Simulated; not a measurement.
What PBE and CCSD(T) cost for CH5AlOSiTe

CH5AlOSiTe (SMILES [TeH]C1[O][AlH][SiH2]1) has 10 atoms, and is taken here as neutral and with spin multiplicity 1. A run at the CCSD(T)/def2-TZVPP level (266 basis functions) needed 5.0 min, on 4 threads of an Arm Neoverse V1. Every run below took under ten minutes.

Neighbour distances include: C–Te 2.17 Å, Al–Si 2.41 Å, Al–O 1.73 Å, Si–C 1.93 Å. Single points, computed with an electronic-structure code. Settings: core potential. Each run used 4 threads of an Arm Neoverse V1.

Method     Basis                       Energy (hartree)  Correlation energy (hartree)  HOMO–LUMO gap (eV)  Dipole (D)  Wall time  Notes
PBE-D4     def2-TZVPP (266 functions)  −915.92942        –                             2.60                1.90        3.6 s      also forces
r²SCAN-D4  def2-TZVPP (266 functions)  −916.33729        –                             3.01                2.07        8.0 s      also forces
B3LYP-D4   def2-TZVPP (266 functions)  −916.49580        –                             3.97                2.10        8.0 s      also forces
PBE0-D4    def2-TZVPP (266 functions)  −915.99840        –                             4.34                –           4.9 s
ωB97X-V    def2-TZVPP (266 functions)  −916.20527        –                             8.47                –           13 s
B2PLYP     def2-TZVPP (266 functions)  −915.84262        –                             –                   –           9.0 s      16 frozen orbitals
MP2        def2-QZVPP (486 functions)  −914.84147        −1.27335                      –                   –           29 s       16 frozen orbitals
CCSD(T)    def2-TZVPP (266 functions)  −914.66478        −1.11992                      –                   –           5.0 min    16 frozen orbitals

At the same numerical settings on the same kind of machine, r²SCAN-D4/def2-TZVPP took about 2.2 times as long as PBE-D4/def2-TZVPP, and B3LYP-D4/def2-TZVPP about 2.2 times. No ratio to PBE-D4/def2-TZVPP is drawn for the other higher levels, since the runs differ in settings.

The CCSD(T)/def2-TZVPP run was launched with:
    dft run in.yaml --threads 4 --pin off --events-out ev --progress --plain --max-ram 10444MiB

Each time is the wall time of a single run on a shared host, where other jobs can slow it. The times of the program are those of a development build of December 2026. Unless noted, its times include a search for a lower state from other starts. Results belong to these settings; their convergence is not shown here.
